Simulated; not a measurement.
# Timings for C2H9NSSi: CAM-B3LYP and HSE06

C2H9NSSi has 14 atoms, and is taken here with a charge of +1 and with spin multiplicity 2. A run at the HSE06/cc-pVTZ-DK level (284 basis functions) took 20 s, on 4 threads of an Arm Neoverse V2. Every run below took under a minute.

Neighbour distances include: Si–S 2.06 Å, C–S 1.83 Å, Si–N 1.64 Å, C–C 1.67 Å. The geometry need not be a minimum. Single point with forces, computed with an electronic-structure code. Settings: STO-3G (42 functions); restricted open-shell. CAM-B3LYP-D3(BJ)-ATM took 2.5 s on 4 threads of an Arm Neoverse V2. Result: energy −814.13671 hartree.

Another geometry was used too. Neighbour distances include: Si–S 2.02 Å, C–S 1.72 Å, Si–N 1.49 Å, N–H 0.68 to 1.10 Å. No bond of normal length joins its 5 pieces, which come within 1.52 Å. The geometry need not be a minimum. Single point with forces, run with an electronic-structure code. Settings: cc-pVTZ-DK (284 functions); unrestricted. HSE06 took 20 s on 4 threads of an Arm Neoverse V2. Result: energy −824.63964 hartree.

The HSE06/cc-pVTZ-DK run was launched with `dft run in.yaml --threads 4 --pin off --events-out ev --progress --plain --max-ram 10444MiB`.

Each time is the wall time of a single run on a host shared with other jobs, which makes it rough. The times of the program are those of a development build of December 2026. Unless noted, its times include a search for a lower state from other starts. The results hold for the settings shown, and need not be converged.
